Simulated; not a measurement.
# Si17H25 at 3 levels of theory: results, times and hardware

Si17H25 has 42 atoms, and is taken here with a charge of +1 and with spin multiplicity 3, which need not be its ground state. A run at the PBE0-D4/def2-TZVP level (779 basis functions) finished in 9.5 s, on one NVIDIA H100 GPU and 2 threads of an AMD EPYC 7R13 (Zen 3).

Neighbour distances: Si–Si 2.35 to 2.41 Å, Si–H 1.51 to 1.52 Å. No bond of normal length joins Si17H24 and H, which come within 1.84 Å. Single points, computed with an electronic-structure code. Settings: def2-TZVP (779 functions); unrestricted; no search from other starts; density fitting. Hardware for each run: one NVIDIA H100 GPU and 2 threads of an AMD EPYC 7R13 (Zen 3).

| Method | Energy (hartree) | Wall time | Notes |
| --- | --- | --- | --- |
| PBE-D4 | −4933.91285 | 7.0 s | started from an earlier run |
| revPBE-D4 | −4935.54319 | 8.0 s | started from an earlier run |
| PBE0-D4 | −4934.38403 | 9.5 s |  |

No ratio to PBE-D4 is drawn for PBE0-D4, since the runs differ in settings.

The PBE0-D4 run was launched with `dft run in.yaml --threads 2 --pin off --events-out ev --progress --plain --max-ram 32768MiB --backend cuda --devices 0, --max-vram 18GiB`.

Times are wall-clock times, each measured once on a shared host, where other jobs can slow it. Other jobs may have used the GPU too. The program was a development build of December 2026, and later builds may differ in speed. Results belong to these settings; their convergence is not shown here.
